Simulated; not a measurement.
# The cost of calculations on SiI2

SiI2 has 3 atoms, and is taken here with a charge of +1 and with spin multiplicity 2. A run at the CCSD(T)/def2-TZVPP level (142 basis functions) took 35 s, on 4 threads of an Arm Neoverse V2, building on an earlier run. Every run below took under a minute.

Neighbour distances: Si–I 2.48 Å. Single points, computed with an electronic-structure code. Settings: unrestricted; no search from other starts; core potential; started from an earlier run. Each one ran with 4 threads of an Arm Neoverse V2.
- PBE-D4 (def2-TZVP, 137 functions): 1.6 s; energy −884.48618 hartree
- r²SCAN-D4 (def2-TZVP, 137 functions): 4.4 s; energy −884.84874 hartree
- PBE0-D4 (def2-TZVP, 137 functions): 2.7 s; energy −884.54985 hartree
- CCSD(T) (def2-TZVPP, 142 functions; 13 frozen orbitals): 35 s; energy −883.04690 hartree, correlation energy −1.04190 hartree

No ratio to PBE-D4/def2-TZVP is drawn for r²SCAN-D4/def2-TZVP, PBE0-D4/def2-TZVP or CCSD(T)/def2-TZVPP, because of different settings or a start from an earlier run.

The CCSD(T)/def2-TZVPP run was launched with `dft run in.yaml --threads 4 --pin off --events-out ev --progress --plain --max-ram 3916MiB`.

Times are wall-clock times, each measured once on a host shared with other jobs, which makes it rough. The program was a development build of December 2026, and later builds may differ in speed. The results hold for the settings shown, and need not be converged.
